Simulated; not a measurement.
# What HF and r²SCAN cost for CH5OSSi

CH5OSSi (SMILES C=S.[OH+]=[SiH2]) has 9 atoms, and is taken here with a charge of +1 and with spin multiplicity 1. A run at the r²SCAN-D4/def2-SVP level (89 basis functions) finished in 4.2 s, on 1 thread of an Arm Neoverse N1. Every run below took under ten seconds.

Neighbour distances include: C–S 1.58 Å, Si–O 1.57 Å, Si–H 1.44 to 1.45 Å, O–H 0.96 Å. No bond of normal length joins CH2S and SiH3O, which come within 2.15 Å. Single points, computed with an electronic-structure code. Each one ran with 1 thread of an Arm Neoverse N1.
- r²SCAN-D4 (def2-SVP, 89 functions; no search from other starts): 4.2 s; energy −803.27289 hartree
- HF (STO-3G, 33 functions): 0.28 s; energy −792.63881 hartree

No cost ratio is given, since the runs differ in settings.

The r²SCAN-D4/def2-SVP run was launched with `dft run input.yaml --threads 1 --pin off --max-ram 2610MiB --events-out events.jsonl --progress --plain --runs-dir runs`.

Each time is the wall time of a single run on a shared host, where other jobs can slow it. The times of the program are those of a development build of December 2026. Unless noted, its times include a search for a lower state from other starts. Results belong to these settings; their convergence is not shown here.
